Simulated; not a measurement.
# What HF and r²SCAN cost for AlSi2H2Te

AlSi2H2Te (SMILES [Te][AlH-]1[Si+]=[SiH]1) has 6 atoms, and is taken here as neutral and with spin multiplicity 2. A run at the r²SCAN-D4/def2-SVP level (90 basis functions) took 6.9 s, on 2 threads of an Arm Neoverse V2. Every run below took under ten seconds.

Neighbour distances include: Al–Te 2.44 Å, Si–Si 2.20 Å, Al–Si 2.48 to 2.57 Å, Si–H 1.50 Å. Single points, run with an electronic-structure code. Settings: unrestricted. Each one ran with 2 threads of an Arm Neoverse V2.
- r²SCAN-D4 (def2-SVP, 90 functions; no search from other starts; core potential): 6.9 s; energy −1090.34103 hartree
- HF (STO-3G, 56 functions): 9.6 s; energy −7358.40949 hartree

No ratio is drawn from the two times, since the runs differ in settings. ⟨S²⟩ of the unrestricted determinant reaches 1.88, against 0.75 for a pure spin state.

The r²SCAN-D4/def2-SVP run was launched with `dft run input.yaml --threads 2 --pin off --max-ram 4350MiB --events-out events.jsonl --progress --plain --runs-dir runs`.

Times are wall-clock times, each measured once on a shared host, where other jobs can slow it. The times of the program are those of a development build of December 2026. Unless noted, its times include a search for a lower state from other starts. Results belong to these settings; their convergence is not shown here.
